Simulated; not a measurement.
# Timings for V2S3: PBE, RPA@PBE and more

V2S3 has 5 atoms, and is taken here as neutral and with spin multiplicity 1. A run at the RPA@PBE/def2-TZVP level (201 basis functions) finished in 5.5 s, on 4 threads of an Arm Neoverse V2, building on an earlier run. Every run below took under ten seconds.

Neighbour distances: V–V 1.85 Å, V–S 2.26 to 2.41 Å, S–S 2.21 Å. Single points, run with an electronic-structure code. Settings: def2-TZVP (201 functions); no search from other starts; started from an earlier run. Each one ran with 4 threads of an Arm Neoverse V2.

| Method | Energy (hartree) | Correlation energy (hartree) | HOMO–LUMO gap (eV) | Dipole (D) | Wall time | Notes |
| --- | --- | --- | --- | --- | --- | --- |
| PBE-D4 | −3081.81928 | – | 0.67 | 0.57 | 3.1 s | also forces |
| r²SCAN-D4 | −3082.59338 | – | 0.92 | – | 7.5 s |  |
| B3LYP-D4 | −3082.77536 | – | 2.36 | – | 5.5 s |  |
| CAM-B3LYP-D4 | −3082.75223 | – | 5.17 | – | 9.5 s |  |
| PBE0-D4 | −3081.84603 | – | 2.76 | – | 6.5 s |  |
| RPA@PBE | −3080.33204 | −2.32094 | – | – | 5.5 s | 25 frozen orbitals |

No ratio to PBE-D4 is drawn for the higher levels, since the runs differ in settings.

The RPA@PBE run was launched with `dft run in.yaml --threads 4 --pin off --events-out ev --progress --plain --max-ram 4787MiB`.

Each time is the wall time of a single run on a host shared with other jobs, which makes it rough. The program was a development build of December 2026, and later builds may differ in speed. The results hold for the settings shown, and need not be converged.
